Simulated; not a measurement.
How long does CCSD(T) take for C2H3FO2?

C2H3FO2 (SMILES OC=C(O)F) has 8 atoms, and is taken here as neutral and with spin multiplicity 1. A run at the CCSD(T)/def2-TZVPP level (197 basis functions) needed 87 s, on 2 threads of an Arm Neoverse V2. Every run below took under five minutes.

Neighbour distances include: C–F 1.32 Å, C–O 1.33 to 1.38 Å, C–C 1.33 Å, O–H 0.96 to 0.97 Å. Single points, run with an electronic-structure code. Each run used 2 threads of an Arm Neoverse V2.

Method      Basis                       Energy (hartree)  Correlation energy (hartree)  HOMO–LUMO gap (eV)  Dipole (D)  Wall time  Notes
LDA         def2-TZVPP (197 functions)  −326.01078        –                             4.90                –           1.0 s
BLYP-D4     def2-TZVPP (197 functions)  −328.36730        –                             4.69                –           1.8 s
B97M-V      def2-TZVPP (197 functions)  −328.33186        –                             5.45                –           7.5 s
r²SCAN-D4   def2-TZVPP (197 functions)  −328.25698        –                             5.80                2.50        3.9 s      also forces
HSE06-D4    def2-TZVPP (197 functions)  −328.05871        –                             6.28                –           2.4 s
PBE0-D4     def2-TZVPP (197 functions)  −328.07358        –                             7.06                –           2.1 s
r²SCANh-D4  def2-TZVPP (197 functions)  −328.23734        –                             6.56                –           3.8 s
B2PLYP      def2-TZVPP (197 functions)  −328.19733        –                             –                   –           4.0 s      5 frozen orbitals
MP2         def2-QZVPP (375 functions)  −327.88551        −1.12147                      –                   –           15 s       5 frozen orbitals
RPA@PBE     def2-TZVPP (197 functions)  −328.27511        −1.58435                      –                   –           4.5 s      5 frozen orbitals
CCSD(T)     def2-TZVPP (197 functions)  −327.84047        −1.09122                      –                   –           87 s       5 frozen orbitals

On like hardware and at like settings, B2PLYP/def2-TZVPP took about 4.0 times as long as LDA/def2-TZVPP, RPA@PBE/def2-TZVPP about 4.5 times and CCSD(T)/def2-TZVPP about 87 times. No ratio to LDA/def2-TZVPP is drawn for r²SCAN-D4/def2-TZVPP or MP2/def2-QZVPP, since the runs differ in settings.

The CCSD(T)/def2-TZVPP run was launched with:
    dft run in.yaml --threads 2 --pin off --events-out ev --progress --plain --max-ram 4352MiB

Each time is the wall time of a single run on a shared host, where other jobs can slow it. The times of the program are those of a development build of December 2026. Unless noted, its times include a search for a lower state from other starts. Results belong to these settings; their convergence is not shown here.
